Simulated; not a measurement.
# Hf7SiO15: results and run times by method

The system is a supercell of composition Hf7SiO15 with a charge of +2 per cell. A run at the HSE06 level (23 atoms, 1×1×1 shifted k mesh) finished in 16 s, on one NVIDIA H100 GPU and 2 threads of an AMD EPYC 7R13 (Zen 3). Every run below took under a minute.

Cell: 23 atoms, edges of 7.328 Å, angles of 121.1°, 121.1° and 88.2°, 11.90 Å³ per atom. Single points with forces, run with an electronic-structure code. Settings: no spin polarisation. Each one ran with one NVIDIA H100 GPU and 2 threads of an AMD EPYC 7R13 (Zen 3).

| Method | Basis | k mesh | Gap (eV) | Largest force (eV/Å) | Wall time |
| --- | --- | --- | --- | --- | --- |
| PBE | PAW (an earlier set), 420 eV | 2×2×2 shifted | 3.75 | 0.205 | 6.0 s |
| r²SCAN | PAW (an earlier set), 500 eV | 1×1×1 shifted | 4.50 | 0.348 | 5.8 s |
| HSE06 | PAW (an earlier set), 420 eV | 1×1×1 shifted | 5.63 | 0.467 | 16 s |

No ratio to PBE is drawn for r²SCAN or HSE06, since the runs differ in settings.

Times are wall-clock times, each measured once on a host shared with other jobs, which makes it rough. Other jobs may have used the GPU too. The times of the program are those of a development build of December 2026. Gaps lie between the cell's highest filled and lowest empty level on the k mesh. The 1×1×1 mesh is coarse, and a denser one would cost more. Results belong to these settings; their convergence is not shown here.
